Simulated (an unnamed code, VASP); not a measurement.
# Zr3O6 at 2 levels of theory: results, times and hardware

The system is a slab of composition Zr3O6. A relaxation of the atoms at the r²SCAN level (9 atoms, 9×9×1 k mesh) finished in 24 s in the unnamed code, on 4 threads of an Intel Xeon 6975P-C (Granite Rapids).

Starting cell: 9 atoms, edges of 3.599, 3.599 and 21.346 Å, angles of 90°, 90° and 120°. Relaxation of the atoms, run with the unnamed code. Further output: fields on a grid. Settings: plane waves to 500 eV with PAW (an earlier set); a 9×9×1 k mesh; no spin polarisation. r²SCAN took 24 s on 4 threads of an Intel Xeon 6975P-C (Granite Rapids). Result: gap 4.16 eV.

Another structure of this composition, at the start: 9 atoms, edges of 3.557, 3.557 and 25.852 Å, angles of 90°, 90° and 120°. Relaxation of the atoms, run with VASP 6.6.1. Settings: plane waves to 520 eV with PAW (O, Zr_sv); an 11×11×1 k mesh; no spin polarisation; LDA with 2 MPI ranks on an Intel Xeon 6975P-C (Granite Rapids). Result: gap 3.67 eV.

A busy host probably lengthened the run of LDA.

The r²SCAN run was launched with `dft run input.yaml --threads 4 --pin off --max-ram 10240MiB --backend cpu --events-out ev --progress --plain --runs-dir out`.

Times are wall-clock times, each measured once on a shared host, where other jobs can slow it. The times of the unnamed code are those of a development build of December 2026. Gaps lie between the cell's highest filled and lowest empty level on the k mesh. The results hold for the settings shown, and need not be converged.
